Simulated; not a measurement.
# Timings for C4H7N3Si: HF and r²SCAN

C4H7N3Si (SMILES Cc1nncc([SiH3])n1) has 15 atoms, and is taken here as neutral and with spin multiplicity 1. A run at the r²SCAN-D4/def2-SVP level (151 basis functions) took 2.4 s, on 4 threads of an Arm Neoverse V1.

Neighbour distances include: Si–C 1.90 Å, N–N 1.30 Å, C–N 1.32 to 1.33 Å, C–C 1.40 to 1.49 Å. Single points, computed with an electronic-structure code. Each run used 4 threads of an Arm Neoverse V1.
- r²SCAN-D4 (def2-SVP, 151 functions; no search from other starts): 2.4 s; energy −609.79549 hartree
- HF (STO-3G, 51 functions): 0.24 s; energy −600.47447 hartree

No ratio is drawn from the two times, since the runs differ in settings.

The r²SCAN-D4/def2-SVP run was launched with `dft run input.yaml --threads 4 --pin off --max-ram 7830MiB --events-out events.jsonl --progress --plain --runs-dir runs`.

Times are wall-clock times, each measured once on a host shared with other jobs, which makes it rough. The times of the program are those of a development build of December 2026. Unless noted, its times include a search for a lower state from other starts. The results hold for the settings shown, and need not be converged.
